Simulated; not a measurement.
What BLYP and CCSD(T) cost for BPH3SeSCl

BPH3SeSCl (SMILES SP([SeH])BCl) has 8 atoms, and is taken here as neutral and with spin multiplicity 1. A run at the CCSD(T)/def2-TZVPP level (247 basis functions) finished in 3.8 min, on 4 threads of an Arm Neoverse V2.

Neighbour distances include: P–Se 2.25 Å, P–S 2.10 Å, B–Cl 1.73 Å, B–P 1.89 Å. Single points, run with an electronic-structure code. Each one ran with 4 threads of an Arm Neoverse V2.

Method     Basis                       Energy (hartree)  Correlation energy (hartree)  HOMO–LUMO gap (eV)  Dipole (D)  Wall time  Notes
BLYP-D4    def2-TZVPP (247 functions)  −3628.10105       –                             2.78                –           2.8 s
revPBE-D4  def2-TZVPP (247 functions)  −3627.66920       –                             2.83                –           2.8 s
B97M-V     def2-TZVPP (247 functions)  −3627.33334       –                             3.32                –           13 s
r²SCAN-D4  def2-TZVPP (247 functions)  −3627.95879       –                             3.21                1.44        7.0 s      also forces
HSE06-D4   def2-TZVPP (247 functions)  −3627.31717       –                             3.93                –           6.0 s
LC-ωPBE    def2-TZVPP (247 functions)  −3627.36197       –                             9.34                –           3.7 s
PBE0-D4    def2-TZVPP (247 functions)  −3627.33816       –                             4.69                –           5.5 s
B2PLYP     def2-TZVPP (247 functions)  −3627.27626       –                             –                   –           8.0 s      25 frozen orbitals
MP2        def2-QZVPP (446 functions)  −3625.47842       −1.24746                      –                   –           27 s       25 frozen orbitals
RPA@PBE    def2-TZVPP (247 functions)  −3625.53980       −1.46489                      –                   –           6.0 s      25 frozen orbitals
CCSD(T)    def2-TZVPP (247 functions)  −3625.13734       −0.98845                      –                   –           3.8 min    25 frozen orbitals

With matching settings and hardware, B2PLYP/def2-TZVPP took about 2.9 times as long as BLYP-D4/def2-TZVPP, RPA@PBE/def2-TZVPP about 2.1 times and CCSD(T)/def2-TZVPP about 82 times. No ratio to BLYP-D4/def2-TZVPP is drawn for r²SCAN-D4/def2-TZVPP or MP2/def2-QZVPP, since the runs differ in settings.

Each time is the wall time of a single run on a host shared with other jobs, which makes it rough. The program was a development build of December 2026, and later builds may differ in speed. Unless noted, its times include a search for a lower state from other starts. Results belong to these settings; their convergence is not shown here.
